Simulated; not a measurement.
# Timings for Si16H28O: PBE, PBE-QIDH and more

Si16H28O has 45 atoms, and is taken here with a charge of −1 and with spin multiplicity 2. A run at the PBE-QIDH/def2-TZVP level (791 basis functions) took 41 s, on one NVIDIA H100 GPU and 2 threads of an AMD EPYC 7R13 (Zen 3), building on an earlier run. Every run below took under a minute.

Neighbour distances: Si–Si 2.35 to 2.38 Å, Si–O 1.80 to 1.87 Å, Si–H 1.50 to 1.55 Å. Single points, run with an electronic-structure code. Settings: def2-TZVP (791 functions); unrestricted; no search from other starts; density fitting. Hardware for each run: one NVIDIA H100 GPU and 2 threads of an AMD EPYC 7R13 (Zen 3).
- PBE-D4 (started from an earlier run): 23 s; energy −4721.84022 hartree
- r²SCAN-D4 (started from an earlier run): 23 s; energy −4723.81882 hartree
- PBE0-D4: 30 s; energy −4722.29579 hartree
- r²SCAN0-D4 (started from an earlier run): 28 s; energy −4723.74813 hartree
- r²SCANh-D4 (started from an earlier run): 37 s; energy −4723.78900 hartree
- PBE-QIDH (81 frozen orbitals; started from an earlier run): 41 s; energy −4720.78275 hartree

No ratio to PBE-D4 is drawn for the higher levels, because of different settings or a start from an earlier run. A busy host probably lengthened several of these runs.

The PBE-QIDH run was launched with `dft run in.yaml --threads 2 --pin off --events-out ev --progress --plain --max-ram 32768MiB --backend cuda --devices 0, --max-vram 18GiB`.

Times are wall-clock times, each measured once on a host shared with other jobs, which makes it rough. Other jobs may have used the GPU too. The program was a development build of December 2026, and later builds may differ in speed. Results belong to these settings; their convergence is not shown here.
